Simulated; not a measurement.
# How long does CCSD(T) take for CBLiO?

CBLiO has 4 atoms, and is taken here as neutral and with spin multiplicity 3, which need not be its ground state. A run at the CCSD(T)/def2-TZVPP level (112 basis functions) needed 34 s, on 1 thread of an Arm Neoverse V2. Every run below took under a minute.

Neighbour distances include: B–O 1.25 Å, B–C 1.49 Å, Li–O 2.01 Å, Li–C 2.12 Å. Single points, run with an electronic-structure code. Settings: unrestricted. Each one ran with 1 thread of an Arm Neoverse V2.
- PBE0 (def2-TZVPD, 131 functions; also forces): 4.8 s; energy −145.49203 hartree, dipole 4.22 D
- CCSD(T) (def2-TZVPP, 112 functions; 3 frozen orbitals): 34 s; energy −145.37619 hartree, correlation energy −0.50281 hartree

No ratio is drawn from the two times, since the runs differ in settings.

The CCSD(T)/def2-TZVPP run was launched with `dft run input.yaml --threads 1 --pin off --max-ram 2610MiB --events-out events.jsonl --progress --plain --runs-dir runs`.

Times are wall-clock times, each measured once on a host shared with other jobs, which makes it rough. The program was a development build of December 2026, and later builds may differ in speed. Unless noted, its times include a search for a lower state from other starts. Results belong to these settings; their convergence is not shown here.
